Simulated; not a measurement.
# LiSiH2S at 6 levels of theory: results, times and hardware

LiSiH2S has 5 atoms, and is taken here with a charge of +1 and with spin multiplicity 1. A run at the CCSD(T)/def2-TZVPP level (131 basis functions) finished in 5.5 s, on 2 threads of an Arm Neoverse V1.

Neighbour distances: Si–S 1.97 Å, Li–S 2.30 Å, Si–H 1.47 to 1.48 Å. Single points, computed with an electronic-structure code. Settings: def2-TZVPP (131 functions). Hardware for each run: 2 threads of an Arm Neoverse V1.

| Method | Energy (hartree) | Correlation energy (hartree) | HOMO–LUMO gap (eV) | Wall time | Notes |
| --- | --- | --- | --- | --- | --- |
| PBE-D4 | −695.89307 | – | – | 1.2 s |  |
| r²SCAN-D4 | −696.17953 | – | – | 2.6 s |  |
| B3LYP-D4 | −696.28941 | – | – | 1.6 s |  |
| PBE0-D4 | −695.95758 | – | 5.45 | 1.4 s |  |
| ωB97M-V | −696.18479 | – | – | 5.5 s |  |
| CCSD(T) | −695.30186 | −0.36266 | – | 5.5 s | 10 frozen orbitals |

At the same numerical settings on the same kind of machine, r²SCAN-D4 took about 2.2 times as long as PBE-D4, ωB97M-V about 4.6 times and CCSD(T) about 4.6 times.

The CCSD(T) run was launched with `dft run in.yaml --threads 2 --pin off --events-out ev --progress --plain --max-ram 4352MiB`.

Each time is the wall time of a single run on a host shared with other jobs, which makes it rough. The program was a development build of December 2026, and later builds may differ in speed. Unless noted, its times include a search for a lower state from other starts. The results hold for the settings shown, and need not be converged.
